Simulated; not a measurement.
# The cost of calculations on C42H24

C42H24 has 66 atoms, and is taken here with a charge of +1 and with spin multiplicity 2. A run at the B3LYP-D4/def2-SVP level (708 basis functions) needed 17 s, on one NVIDIA H100 GPU and 2 threads of an AMD EPYC 7R13 (Zen 3), building on an earlier run.

Neighbour distances: C–C 1.37 to 1.45 Å, C–H 1.09 Å. Single points, run with an electronic-structure code. Settings: def2-SVP (708 functions); unrestricted; no search from other starts; density fitting. Each run used one NVIDIA H100 GPU and 2 threads of an AMD EPYC 7R13 (Zen 3).
- PBE-D4 (started from an earlier run): 9.5 s; energy −1611.75897 hartree
- B3LYP-D4 (started from an earlier run): 17 s; energy −1613.83754 hartree
- PBE0-D4: 17 s; energy −1611.88006 hartree

No ratio to PBE-D4 is drawn for B3LYP-D4 or PBE0-D4, because of different settings or a start from an earlier run.

The B3LYP-D4 run was launched with `dft run in.yaml --threads 2 --pin off --events-out ev --progress --plain --max-ram 22528MiB --backend cuda --devices 0, --max-vram 18GiB`.

Times are wall-clock times, each measured once on a shared host, where other jobs can slow it. Other jobs may have used the GPU too. The program was a development build of December 2026, and later builds may differ in speed. Results belong to these settings; their convergence is not shown here.
